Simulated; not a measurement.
# What PBE and CCSD(T) cost for MgZnH2O

MgZnH2O has 5 atoms, and is taken here as neutral and with spin multiplicity 1. A run at the CCSD(T)/def2-TZVPP level (155 basis functions) needed 16 s, on 2 threads of an Intel Xeon 6975P-C (Granite Rapids). Every run below took under a minute.

Neighbour distances: Zn–O 1.75 Å, Mg–O 1.79 Å, Zn–H 1.51 Å, Mg–H 1.70 Å. Single points, computed with an electronic-structure code. Settings: def2-TZVPP (155 functions). Each run used 2 threads of an Intel Xeon 6975P-C (Granite Rapids).

| Method | Energy (hartree) | Correlation energy (hartree) | HOMO–LUMO gap (eV) | Wall time | Notes |
| --- | --- | --- | --- | --- | --- |
| PBE-D4 | −2055.49605 | – | – | 1.1 s |  |
| r²SCAN-D4 | −2055.89176 | – | – | 2.2 s |  |
| B3LYP-D4 | −2056.05035 | – | – | 1.7 s |  |
| PBE0-D4 | −2055.52774 | – | 6.89 | 1.3 s |  |
| ωB97M-V | −2055.83333 | – | – | 4.4 s |  |
| CCSD(T) | −2054.45617 | −0.95753 | – | 16 s | 11 frozen orbitals |

At the same numerical settings on the same kind of machine, r²SCAN-D4 took about 1.9 times as long as PBE-D4, ωB97M-V about 3.8 times and CCSD(T) about 14 times.

The CCSD(T) run was launched with `dft run in.yaml --threads 2 --pin off --events-out ev --progress --plain --max-ram 4352MiB`.

Times are wall-clock times, each measured once on a host shared with other jobs, which makes it rough. The program was a development build of December 2026, and later builds may differ in speed. Unless noted, its times include a search for a lower state from other starts. The results hold for the settings shown, and need not be converged.
